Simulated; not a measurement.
# Zn3SeO2 at 2 levels of theory: results, times and hardware

The system is a crystal of composition Zn3SeO2. A relaxation of cell and atoms at the r²SCAN level (12 atoms, 6×6×6 k mesh) took 14 min, on 2 threads of an Intel Xeon at 2.5 GHz (Skylake/Cascade Lake).

Starting cell: 12 atoms, space group Cmc2_1, edges of 5.665, 6.045 and 6.045 Å, angles of 120°, 90° and 90°, 14.94 Å³ per atom. Relaxation of cell and atoms, computed with an electronic-structure code. Settings: plane waves to 500 eV with PAW; a 6×6×6 k mesh; no spin polarisation. r²SCAN took 14 min on 2 threads of an Intel Xeon at 2.5 GHz (Skylake/Cascade Lake). Result: relaxed volume 14.66 Å³/atom, gap 1.56 eV.

Starting cell: 12 atoms, space group Cmc2_1, edges of 5.745, 6.124 and 6.124 Å, angles of 120°, 90° and 90°, 15.55 Å³ per atom. Relaxation of cell and atoms, computed with an electronic-structure code. Settings: plane waves to 420 eV with PAW; a 6×6×6 k mesh; no spin polarisation. PBE took 3.6 min on 2 threads of an AMD EPYC 7R43 (Zen 3). Result: relaxed volume 15.26 Å³/atom, gap 0.92 eV.

The r²SCAN run was launched with `dft run input.yaml --threads 2 --pin off --max-ram 5120MiB --backend cpu --events-out ev --progress --plain --runs-dir out`.

Times are wall-clock times, each measured once on a host shared with other jobs, which makes it rough. The program was a development build of December 2026, and later builds may differ in speed. Gaps are read on the k mesh, which can miss the band edges. Results belong to these settings; their convergence is not shown here.
